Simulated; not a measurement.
# How long does CCSD(T) take for C4H11AlGe?

C4H11AlGe has 17 atoms, and is taken here as neutral and with spin multiplicity 1. A run at the CCSD(T)/def2-SVP level (161 basis functions) took 2.1 min, on 2 threads of an Intel Xeon at 2.5 GHz (Skylake/Cascade Lake). Every run below took under five minutes.

Neighbour distances include: Ge–C 1.97 Å, Al–C 1.96 to 2.38 Å, C–C 1.36 to 1.48 Å, Ge–H 1.55 Å. Single points, run with an electronic-structure code. Each run used 2 threads of an Intel Xeon at 2.5 GHz (Skylake/Cascade Lake).

| Method | Basis | Energy (hartree) | Correlation energy (hartree) | Wall time | Notes |
| --- | --- | --- | --- | --- | --- |
| MP2 | def2-TZVPP (368 functions) | −2476.22425 | −1.02715 | 57 s | 18 frozen orbitals |
| CCSD(T) | def2-SVP (161 functions) | −2475.63561 | −0.95900 | 2.1 min | 18 frozen orbitals |

No cost ratio is given, since the runs differ in settings.

The CCSD(T)/def2-SVP run was launched with `dft run input.yaml --threads 2 --pin off --max-ram 5220MiB --events-out events.jsonl --progress --plain --runs-dir runs`.

Times are wall-clock times, each measured once on a host shared with other jobs, which makes it rough. The program was a development build of December 2026, and later builds may differ in speed. Unless noted, its times include a search for a lower state from other starts. Results belong to these settings; their convergence is not shown here.
